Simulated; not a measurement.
# How long does HSE06 take for B32CP31?

The system is a supercell of composition B32CP31 with a charge of +1 per cell. A run at the HSE06 level (64 atoms, 1×1×1 shifted k mesh) took 14 s, on one NVIDIA GB200 GPU and 8 threads of an Arm Neoverse V2. Every run below took under a minute.

Cell: 64 atoms, edges of 9.040 Å, angles of 90°, 11.54 Å³ per atom. Single point with forces, populations and analysis of states, computed with an electronic-structure code. Settings: plane waves to 420 eV with PAW; a 1×1×1 shifted k mesh; spin-polarised; symmetry off. HSE06 took 14 s on one NVIDIA GB200 GPU and 8 threads of an Arm Neoverse V2. Result: largest force 0.087 eV/Å.

At one k point in this cell, the results of HSE06 may be off.

Starting cell: 64 atoms, edges of 9.040 Å, angles of 90°, 11.54 Å³ per atom. Its atoms' positions may differ from those above. Relaxation of the atoms, run with an electronic-structure code. Further output: populations. Settings: plane waves to 420 eV with PAW; a 1×1×1 shifted k mesh; no spin polarisation; symmetry off. PBEsol took 3.8 s on one NVIDIA GB200 GPU and 8 threads of an Arm Neoverse V2. Result: gap 0.20 eV.

The HSE06 run was launched with `dft run in.yaml --threads 8 --pin off --max-ram 118750MiB --runs-dir r --events-out ev --progress --plain --backend cuda --devices 0, --max-vram 170GiB`.

Each time is the wall time of a single run on a shared host, where other jobs can slow it. Other jobs may have used the GPU too. The times of the program are those of a development build of December 2026. With spin, its times can include a search for a lower state. Gaps lie between the cell's highest filled and lowest empty level on the k mesh. Results belong to these settings; their convergence is not shown here.
